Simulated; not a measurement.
# The cost of calculations on SiSbH3F2

SiSbH3F2 (SMILES F[SiH2][SbH][F]) has 7 atoms, and is taken here as neutral and with spin multiplicity 1. A run at the CCSD(T)/def2-SVP level (87 basis functions) finished in 3.0 s, on 2 threads of an Intel Xeon 6975P-C (Granite Rapids). Every run below took under ten seconds.

Neighbour distances include: Si–Sb 2.59 Å, Sb–F 1.96 Å, Si–F 1.63 Å, Sb–H 1.72 Å. Single points, computed with an electronic-structure code. Settings: core potential. Each run used 2 threads of an Intel Xeon 6975P-C (Granite Rapids).

| Method | Basis | Energy (hartree) | Correlation energy (hartree) | Wall time | Notes |
| --- | --- | --- | --- | --- | --- |
| MP2 | def2-TZVPP (196 functions) | −729.96575 | −0.96950 | 2.3 s | 11 frozen orbitals |
| CCSD(T) | def2-SVP (87 functions) | −729.24481 | −0.63045 | 3.0 s | 11 frozen orbitals |

No ratio is drawn from the two times, since the runs differ in settings.

Another geometry was used too. Neighbour distances include: Si–Sb 2.55 Å, Sb–F 2.03 Å, Si–F 1.62 Å, Sb–H 1.71 Å. Single point, computed with an electronic-structure code. Settings: def2-SVP (87 functions); no search from other starts; core potential. r²SCAN-D4 took 0.79 s on 2 threads of an Intel Xeon 6975P-C (Granite Rapids). Result: energy −731.01194 hartree, HOMO–LUMO gap 3.80 eV.

The CCSD(T)/def2-SVP run was launched with `dft run input.yaml --threads 2 --pin off --max-ram 5220MiB --events-out events.jsonl --progress --plain --runs-dir runs`.

Each time is the wall time of a single run on a host shared with other jobs, which makes it rough. The program was a development build of December 2026, and later builds may differ in speed. Unless noted, its times include a search for a lower state from other starts. The results hold for the settings shown, and need not be converged.
